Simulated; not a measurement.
# C2Hf2 at 3 levels of theory: results, times and hardware

C2Hf2 has 4 atoms, and is taken here with a charge of −1 and with spin multiplicity 2. A run at the PBE0-D4/def2-TZVPD level (160 basis functions) finished in 8.5 s, on 4 threads of an Arm Neoverse N1, building on an earlier run.

Neighbour distances: Hf–Hf 2.85 Å, Hf–C 2.02 Å. Single points, run with an electronic-structure code. Settings: def2-TZVPD (160 functions); unrestricted; no search from other starts; core potential; started from an earlier run. Each one ran with 4 threads of an Arm Neoverse N1.
- PBE-D4: 7.0 s; energy −172.03832 hartree
- r²SCAN-D4: 17 s; energy −172.06441 hartree
- PBE0-D4: 8.5 s; energy −171.94415 hartree

No ratio to PBE-D4 is drawn for r²SCAN-D4 or PBE0-D4, because of a start from an earlier run. The highest filled level lies above zero in at least one run, where the extra charge is then held only by the finite basis. ⟨S²⟩ of the unrestricted determinant reaches 0.90, against 0.75 for a pure spin state.

The PBE0-D4 run was launched with `dft run in.yaml --threads 4 --pin off --events-out ev --progress --plain --max-ram 3916MiB`.

Times are wall-clock times, each measured once on a shared host, where other jobs can slow it. The times of the program are those of a development build of December 2026. The results hold for the settings shown, and need not be converged.
